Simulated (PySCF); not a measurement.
# C3F3O2 at 2 levels of theory: results, times and hardware

C3F3O2 (SMILES O=C([O-])C(F)=C(F)F) has 8 atoms, and is taken here with a charge of −1 and with spin multiplicity 1. A TDDFT calculation at the PBE0/def2-SVPD level (175 basis functions) finished in 32 s in PySCF, on 1 thread of an Arm Neoverse N1. Every run below took under a minute.

Neighbour distances: C–F 1.33 to 1.37 Å, C–O 1.22 Å, C–C 1.32 to 1.63 Å. TDDFT calculations with polarisability, run with PySCF 2.14.0 (with in-house routines). Settings: density fitting. Hardware for each run: 1 thread of an Arm Neoverse N1.
- B97-D (6-311+G(2d,p), 216 functions; 3 singlets and 2 triplets; also fields on a grid): 57 s; lowest singlet excitation 4.01 eV, HOMO–LUMO gap 4.01 eV
- PBE0 (def2-SVPD, 175 functions; 6 singlets and 2 triplets): 32 s; lowest singlet excitation 5.20 eV, HOMO–LUMO gap 6.57 eV

No ratio is drawn from the two times, since the runs differ in settings.

Times are wall-clock times, each measured once on a shared host, where other jobs can slow it. The results hold for the settings shown, and need not be converged.
